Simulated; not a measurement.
# CLi2Se at 3 levels of theory: results, times and hardware

CLi2Se has 4 atoms, and is taken here as neutral and with spin multiplicity 1. A run at the CCSD(T)/def2-TZVPP level (117 basis functions) took 10 s, on 1 thread of an Arm Neoverse V2. Every run below took under a minute.

Neighbour distances: C–Se 1.89 Å, Li–Se 2.34 Å, Li–C 1.96 Å. Single points, computed with an electronic-structure code. Each run used 1 thread of an Arm Neoverse V2.
- PBE0 (def2-TZVPD, 128 functions; also forces): 4.2 s; energy −2454.29091 hartree, HOMO–LUMO gap 2.78 eV, dipole 0.71 D
- CCSD(T) (def2-TZVPP, 117 functions; 10 frozen orbitals): 10 s; energy −2453.11018 hartree, correlation energy −0.53562 hartree

No cost ratio is given, since the runs differ in settings.

Another geometry was used too. Neighbour distances: C–Se 1.88 Å, Li–Se 2.54 Å, Li–C 1.95 Å. Single point, computed with an electronic-structure code. Settings: def2-SVP (64 functions); no search from other starts. r²SCAN-D4 took 2.1 s on 1 thread of an Arm Neoverse V2. Result: energy −2454.26913 hartree.

The CCSD(T)/def2-TZVPP run was launched with `dft run input.yaml --threads 1 --pin off --max-ram 2610MiB --events-out events.jsonl --progress --plain --runs-dir runs`.

Times are wall-clock times, each measured once on a shared host, where other jobs can slow it. The times of the program are those of a development build of December 2026. Unless noted, its times include a search for a lower state from other starts. Results belong to these settings; their convergence is not shown here.
